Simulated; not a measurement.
How long does CCSD(T) take for CH2S2?

CH2S2 has 5 atoms, and is taken here with a charge of +1 and with spin multiplicity 2. A run at the CCSD(T)/def2-TZVPP level (143 basis functions) took 44 s, on 2 threads of an Arm Neoverse V1. Every run below took under a minute.

Neighbour distances: C–S 1.61 to 1.72 Å, S–H 1.35 Å, C–H 1.09 Å. Single points, computed with an electronic-structure code. Settings: unrestricted. Each one ran with 2 threads of an Arm Neoverse V1.

Method     Basis                       Energy (hartree)  Correlation energy (hartree)  Wall time  Notes
PBE-D4     def2-TZVPP (143 functions)  −835.00293        –                             3.7 s
r²SCAN-D4  def2-TZVPP (143 functions)  −835.31119        –                             7.5 s
B3LYP-D4   def2-TZVPP (143 functions)  −835.42689        –                             4.4 s
PBE0-D4    def2-TZVPP (143 functions)  −835.06205        –                             4.1 s
ωB97M-V    def2-TZVPP (143 functions)  −835.31980        –                             15 s
B2PLYP     def2-TZVPP (143 functions)  −835.09699        –                             6.0 s      11 frozen orbitals
MP2        def2-QZVPP (257 functions)  −834.34300        −0.49969                      38 s       11 frozen orbitals
CCSD(T)    def2-TZVPP (143 functions)  −834.35044        −0.53130                      44 s       11 frozen orbitals

No ratio to PBE-D4/def2-TZVPP is drawn for the higher levels, because of different settings or searches for a lower state.

The CCSD(T)/def2-TZVPP run was launched with:
    dft run in.yaml --threads 2 --pin off --events-out ev --progress --plain --max-ram 4352MiB

Each time is the wall time of a single run on a shared host, where other jobs can slow it. The times of the program are those of a development build of December 2026. Unless noted, its times include a search for a lower state from other starts. The results hold for the settings shown, and need not be converged.
